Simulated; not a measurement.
# What PBE and r²SCAN cost for Ag8

The system is a slab of composition Ag8. A run at the r²SCAN level (8 atoms, 11×11×1 k mesh) finished in 59 s, on 4 threads of an Arm Neoverse V1. Every run below took under a minute.

Cell: 8 atoms, edges of 2.886, 2.886 and 32.500 Å, angles of 90°, 90° and 120°. Single points with forces, computed with an electronic-structure code. Settings: an 11×11×1 k mesh; no spin polarisation. Hardware for each run: 4 threads of an Arm Neoverse V1.
- PBE (plane waves to 420 eV with PAW; also fields on a grid): 15 s; no gap, largest force 0.233 eV/Å
- r²SCAN (plane waves to 500 eV with PAW; also bands on a path and band characters): 59 s; no gap, largest force 0.346 eV/Å

No cost ratio is given, since the runs differ in settings.

The r²SCAN run was launched with `dft run input.yaml --threads 4 --pin off --max-ram 11264MiB --backend cpu --events-out ev --progress --plain --runs-dir out`.

Each time is the wall time of a single run on a host shared with other jobs, which makes it rough. The times of the program are those of a development build of December 2026. The results hold for the settings shown, and need not be converged.
